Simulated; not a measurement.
# The cost of calculations on Fe3S4

Fe3S4 has 7 atoms, and is taken here as neutral and with spin multiplicity 1. A run at the PBE0-D4/def2-TZVP level (283 basis functions) finished in 2.0 min, on 4 threads of an Arm Neoverse V2, building on an earlier run. Every run below took under five minutes.

Neighbour distances: Fe–Fe 2.17 to 2.42 Å, Fe–S 1.97 to 2.18 Å. Single points, computed with an electronic-structure code. Settings: def2-TZVP (283 functions); no search from other starts; started from an earlier run. Hardware for each run: 4 threads of an Arm Neoverse V2.
- PBE-D4 (also forces): 10 s; energy −5382.87059 hartree, HOMO–LUMO gap 0.07 eV, dipole 2.81 D
- r²SCAN-D4: 23 s; energy −5383.97515 hartree, HOMO–LUMO gap 0.28 eV
- HF: 3.7 min; energy −5376.90457 hartree, HOMO–LUMO gap 6.40 eV
- PBE0-D4: 2.0 min; energy −5382.73699 hartree, HOMO–LUMO gap 2.28 eV
- ωB97M-V: 3.2 min; energy −5383.61938 hartree, HOMO–LUMO gap 6.65 eV
- ωB97X-V: 2.3 min; energy −5383.21279 hartree, HOMO–LUMO gap 6.62 eV

No ratio to PBE-D4 is drawn for the higher levels, since the runs differ in settings.

The PBE0-D4 run was launched with `dft run in.yaml --threads 4 --pin off --events-out ev --progress --plain --max-ram 4787MiB`.

Each time is the wall time of a single run on a shared host, where other jobs can slow it. The program was a development build of December 2026, and later builds may differ in speed. Results belong to these settings; their convergence is not shown here.
